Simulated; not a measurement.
# CH3ClOZn at 2 levels of theory: results, times and hardware

CH3ClOZn has 7 atoms, and is taken here as neutral and with spin multiplicity 3, which need not be its ground state. A run at the r²SCAN-D4/def2-SVP level (92 basis functions) needed 3.9 s, on 2 threads of an Arm Neoverse V1. Every run below took under ten seconds.

Neighbour distances: Zn–O 2.11 Å, C–Cl 1.69 Å, C–O 1.19 Å, Zn–H 1.53 to 1.60 Å. Single points, computed with an electronic-structure code. Settings: unrestricted. Each one ran with 2 threads of an Arm Neoverse V1.

| Method | Basis | Energy (hartree) | Wall time | Notes |
| --- | --- | --- | --- | --- |
| r²SCAN-D4 | def2-SVP (92 functions) | −2353.94635 | 3.9 s | no search from other starts |
| HF | STO-3G (40 functions) | −2324.92290 | 6.0 s |  |

No ratio is drawn from the two times, since the runs differ in settings. ⟨S²⟩ of the unrestricted determinant reaches 2.16, against 2.00 for a pure spin state.

The r²SCAN-D4/def2-SVP run was launched with `dft run input.yaml --threads 2 --pin off --max-ram 5220MiB --events-out events.jsonl --progress --plain --runs-dir runs`.

Each time is the wall time of a single run on a shared host, where other jobs can slow it. The program was a development build of December 2026, and later builds may differ in speed. Unless noted, its times include a search for a lower state from other starts. Results belong to these settings; their convergence is not shown here.
